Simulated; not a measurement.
# C5H7FN2O at 2 levels of theory: results, times and hardware

C5H7FN2O (SMILES CCC(F)c1ncno1) has 16 atoms, and is taken here as neutral and with spin multiplicity 1. A run at the r²SCAN-D4/def2-SVP level (161 basis functions) finished in 3.3 s, on 4 threads of an Arm Neoverse V1. Every run below took under ten seconds.

Neighbour distances include: C–F 1.38 Å, N–O 1.35 Å, C–O 1.33 Å, C–N 1.30 to 1.36 Å. Single points, computed with an electronic-structure code. Each one ran with 4 threads of an Arm Neoverse V1.
- r²SCAN-D4 (def2-SVP, 161 functions; no search from other starts): 3.3 s; energy −478.65745 hartree
- HF (STO-3G, 52 functions): 0.30 s; energy −470.44404 hartree

No ratio is drawn from the two times, since the runs differ in settings.

The r²SCAN-D4/def2-SVP run was launched with `dft run input.yaml --threads 4 --pin off --max-ram 7830MiB --events-out events.jsonl --progress --plain --runs-dir runs`.

Times are wall-clock times, each measured once on a shared host, where other jobs can slow it. The program was a development build of December 2026, and later builds may differ in speed. Unless noted, its times include a search for a lower state from other starts. The results hold for the settings shown, and need not be converged.
